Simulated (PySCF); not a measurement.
# Timings for C5H13NSi2: KT2 and PBE0

C5H13NSi2 (SMILES CC#C[SiH](CC)N[SiH3]) has 21 atoms, and is taken here as neutral and with spin multiplicity 1. An NMR calculation at the PBE0/pcSseg-1 level (215 basis functions) needed 2.0 min in PySCF, on 1 thread of an Intel Xeon Platinum 8488C (Sapphire Rapids).

Neighbour distances include: Si–N 1.74 Å, Si–C 1.84 to 1.88 Å, C–C 1.22 to 1.53 Å, Si–H 1.49 to 1.50 Å. NMR calculations, computed with PySCF 2.14.0 (with in-house routines). Settings: pcSseg-1 (215 functions); density fitting. Each run used 1 thread of an Intel Xeon Platinum 8488C (Sapphire Rapids).

| Method | Mean C shielding (ppm) | Mean H shielding (ppm) | HOMO–LUMO gap (eV) | Wall time | Notes |
| --- | --- | --- | --- | --- | --- |
| KT2 | 140.9 | 28.94 | 5.03 | 2.4 min |  |
| PBE0 | 139.5 | 29.11 | 7.31 | 2.0 min | also field gradients |

No cost ratio is given, since the runs differ in settings. A busy host probably lengthened the run of PBE0.

Times are wall-clock times, each measured once on a host shared with other jobs, which makes it rough. Results belong to these settings; their convergence is not shown here.
